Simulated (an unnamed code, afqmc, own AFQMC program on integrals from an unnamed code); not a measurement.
# CH3FSW: results and run times by method

CH3FSW has 7 atoms, and is taken here as neutral and with spin multiplicity 3, which need not be its ground state. A run at the CCSD(T)/def2-QZVPP level (355 basis functions) finished in 56 s in the unnamed code, on one NVIDIA H100 GPU and 1 thread of an AMD EPYC 7R13 (Zen 3).

Neighbour distances: W–S 2.12 Å, W–F 1.89 Å, W–C 2.10 Å, C–H 1.10 to 1.11 Å. Single points, run with the unnamed code. Settings: unrestricted; core potential. Hardware for each run: one NVIDIA H100 GPU and 1 thread of an AMD EPYC 7R13 (Zen 3).

| Method | Basis | Energy (hartree) | Correlation energy (hartree) | Wall time | Notes |
| --- | --- | --- | --- | --- | --- |
| PBE | def2-TZVP (157 functions) | −604.90027 | – | 5.5 s |  |
| r²SCAN | def2-TZVP (157 functions) | −605.12645 | – | 3.2 s |  |
| B3LYP | def2-TZVP (157 functions) | −605.21746 | – | 4.1 s |  |
| PBE0 | def2-TZVP (157 functions) | −604.87930 | – | 6.5 s |  |
| ωB97M-V | def2-TZVP (157 functions) | −605.00339 | – | 7.0 s |  |
| B2PLYP | def2-TZVP (157 functions) | −604.75507 | – | 7.0 s | 11 frozen orbitals |
| CCSD(T) | def2-TZVPP (202 functions) | −603.97301 | −0.84255 | 20 s | 11 frozen orbitals |
| CCSD(T) | def2-QZVPP (355 functions) | −604.04892 | −0.89931 | 56 s | 11 frozen orbitals |

No ratio to PBE/def2-TZVP is drawn for the higher levels, because of different settings or searches for a lower state. ⟨S²⟩ of the unrestricted determinant reaches 2.30, against 2.00 for a pure spin state.

The geometry is the same as above. Single point, run with afqmc (an in-house AFQMC program). Settings: def2-SVP (93 functions); unrestricted; 26 correlated electrons; integrals made beforehand. AFQMC/CISD (phaseless, with the CISD trial state; statistical error 0.43 millihartree) result: energy −603.46279 hartree.

The CCSD(T)/def2-QZVPP run was launched with `dft run in.yaml --threads 1 --pin off --events-out ev --progress --plain --max-ram 24576MiB --backend cuda --devices 0, --max-vram 18GiB`.

Each time is the wall time of a single run on a shared host, where other jobs can slow it. Other jobs may have used the GPU too. The times of the unnamed code are those of a development build of December 2026. Unless noted, its times include a search for a lower state from other starts. The results hold for the settings shown, and need not be converged.
